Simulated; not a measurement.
Timings for C10H12CuF6O6: PBE, RPA@PBE and more

C10H12CuF6O6 has 35 atoms, and is taken here as neutral and with spin multiplicity 2. A run at the RPA@PBE/def2-SVP level (399 basis functions) needed 16 s, on one NVIDIA H100 GPU and 2 threads of an AMD EPYC 7R13 (Zen 3), building on an earlier run. Every run below took under a minute.

Neighbour distances include: Cu–O 1.97 to 2.21 Å, C–F 1.35 Å, C–O 1.27 to 1.28 Å, C–C 1.40 to 1.55 Å. No bond of normal length joins C10H10CuF6O5 and H2O, which come within 1.60 Å. Single points, run with an electronic-structure code. Settings: unrestricted; no search from other starts. Each one ran with one NVIDIA H100 GPU and 2 threads of an AMD EPYC 7R13 (Zen 3).

Method     Basis                      Energy (hartree)  Correlation energy (hartree)  Dipole (D)  Wall time  Notes
PBE-D4     def2-SVP (399 functions)   −3076.31558       –                             –           7.0 s      started from an earlier run
r²SCAN-D4  def2-TZVP (799 functions)  −3079.28256       –                             4.97        17 s       density fitting; started from an earlier run; also forces
HF         6-31G (249 functions)      −3069.77581       –                             –           9.5 s
B3LYP-D4   6-31G (249 functions)      −3078.75241       –                             –           9.0 s
PBE0-D4    def2-SVP (399 functions)   −3076.32090       –                             –           11 s       started from an earlier run
ωB97M-V    def2-TZVP (799 functions)  −3079.43844       –                             –           23 s       density fitting; started from an earlier run
PBE-QIDH   def2-TZVP (799 functions)  −3077.68197       –                             –           22 s       31 frozen orbitals; density fitting; started from an earlier run
MP2        def2-SVP (399 functions)   −3072.99476       −3.78427                      –           16 s       31 frozen orbitals; started from an earlier run
RPA@PBE    def2-SVP (399 functions)   −3074.62944       −5.76024                      –           16 s       31 frozen orbitals; started from an earlier run

No ratio to PBE-D4/def2-SVP is drawn for the higher levels, because of different settings or a start from an earlier run.

The RPA@PBE/def2-SVP run was launched with:
    dft run in.yaml --threads 2 --pin off --events-out ev --progress --plain --max-ram 32768MiB --backend cuda --devices 0, --max-vram 18GiB

Each time is the wall time of a single run on a host shared with other jobs, which makes it rough. Other jobs may have used the GPU too. The program was a development build of December 2026, and later builds may differ in speed. The results hold for the settings shown, and need not be converged.
